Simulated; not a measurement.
# KAuCl3: results and run times by method

The system is a crystal of composition KAuCl3. A run at the r²SCAN level (5 atoms, 8×8×8 k mesh) needed 4.0 min, on 1 thread of an Arm Neoverse V2.

Cell: 5 atoms, space group Pm-3m, edges of 5.129, 5.129 and 5.128 Å, angles of 90°, 26.97 Å³ per atom. Single points with forces, stress, bands on a path, DOS, Bader charges, populations and fields on a grid, run with an electronic-structure code. Settings: an 8×8×8 k mesh; no spin polarisation. Each one ran with 1 thread of an Arm Neoverse V2.

| Method | Basis | Gap (eV) | Pressure (GPa) | Wall time |
| --- | --- | --- | --- | --- |
| PBE | PAW, 420 eV | none | 0.0 | 2.2 min |
| PBEsol | PAW, 420 eV | none | −2.3 | 2.2 min |
| r²SCAN | PAW, 500 eV | none | −1.3 | 4.0 min |

No ratio to PBE is drawn for r²SCAN, since the runs differ in settings.

The r²SCAN run was launched with `dft run input.yaml --threads 1 --pin off --max-ram 2560MiB --backend cpu --events-out ev --progress --plain --runs-dir out`.

Each time is the wall time of a single run on a shared host, where other jobs can slow it. The program was a development build of December 2026, and later builds may differ in speed. Results belong to these settings; their convergence is not shown here.
